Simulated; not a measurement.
# Timings for CFGeLi: HF and r²SCAN

CFGeLi has 4 atoms, and is taken here as neutral and with spin multiplicity 1. A run at the r²SCAN-D4/def2-SVP level (69 basis functions) finished in 4.2 s, on 1 thread of an Intel Xeon at 2.5 GHz (Skylake/Cascade Lake). Every run below took under ten seconds.

Neighbour distances: Ge–F 2.19 Å, Ge–C 1.85 Å, Li–F 1.74 Å, Li–C 1.92 Å. Single points, run with an electronic-structure code. Hardware for each run: 1 thread of an Intel Xeon at 2.5 GHz (Skylake/Cascade Lake).

| Method | Basis | Energy (hartree) | Wall time | Notes |
| --- | --- | --- | --- | --- |
| r²SCAN-D4 | def2-SVP (69 functions) | −2221.91668 | 4.2 s | no search from other starts |
| HF | STO-3G (33 functions) | −2194.36323 | 1.3 s |  |

No ratio is drawn from the two times, since the runs differ in settings.

The r²SCAN-D4/def2-SVP run was launched with `dft run input.yaml --threads 1 --pin off --max-ram 2610MiB --events-out events.jsonl --progress --plain --runs-dir runs`.

Times are wall-clock times, each measured once on a host shared with other jobs, which makes it rough. The program was a development build of December 2026, and later builds may differ in speed. Unless noted, its times include a search for a lower state from other starts. Results belong to these settings; their convergence is not shown here.
